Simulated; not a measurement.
# Timings for Sr3Te3: PBE, RPA@PBE and more

Sr3Te3 has 6 atoms, and is taken here with a charge of −1 and with spin multiplicity 2. A run at the RPA@PBE/def2-TZVPD level (276 basis functions) finished in 30 s, on 4 threads of an Arm Neoverse V2, building on an earlier run. Every run below took under a minute.

Neighbour distances: Sr–Te 3.10 to 3.27 Å, Sr–Sr 3.48 to 4.29 Å. Single points, computed with an electronic-structure code. Settings: unrestricted; no search from other starts. Each one ran with 4 threads of an Arm Neoverse V2.

| Method | Basis | Energy (hartree) | Correlation energy (hartree) | Wall time | Notes |
| --- | --- | --- | --- | --- | --- |
| BLYP-D4 | def2-TZVPD (276 functions) | −896.36031 | – | 13 s | core potential; started from an earlier run |
| PBE-D4 | def2-TZVPD (276 functions) | −896.60758 | – | 9.5 s | core potential; started from an earlier run |
| r²SCAN-D4 | def2-TZVPD (276 functions) | −896.98688 | – | 27 s | core potential; started from an earlier run |
| HF | STO-3G (147 functions) | −28939.07132 | – | 7.5 s |  |
| PBE0-D4 | def2-TZVPD (276 functions) | −896.65029 | – | 18 s | core potential; started from an earlier run |
| MP2 | def2-TZVPD (276 functions) | −894.39544 | −1.90044 | 19 s | 12 frozen orbitals; core potential; started from an earlier run |
| RPA@PBE | def2-TZVPD (276 functions) | −894.92313 | −2.50374 | 30 s | 12 frozen orbitals; core potential; started from an earlier run |

No ratio to PBE-D4/def2-TZVPD is drawn for the higher levels, because of a start from an earlier run. The highest filled level lies above zero in at least one run, where the extra charge is then held only by the finite basis.

The RPA@PBE/def2-TZVPD run was launched with `dft run in.yaml --threads 4 --pin off --events-out ev --progress --plain --max-ram 4787MiB`.

Times are wall-clock times, each measured once on a shared host, where other jobs can slow it. The times of the program are those of a development build of December 2026. Results belong to these settings; their convergence is not shown here.
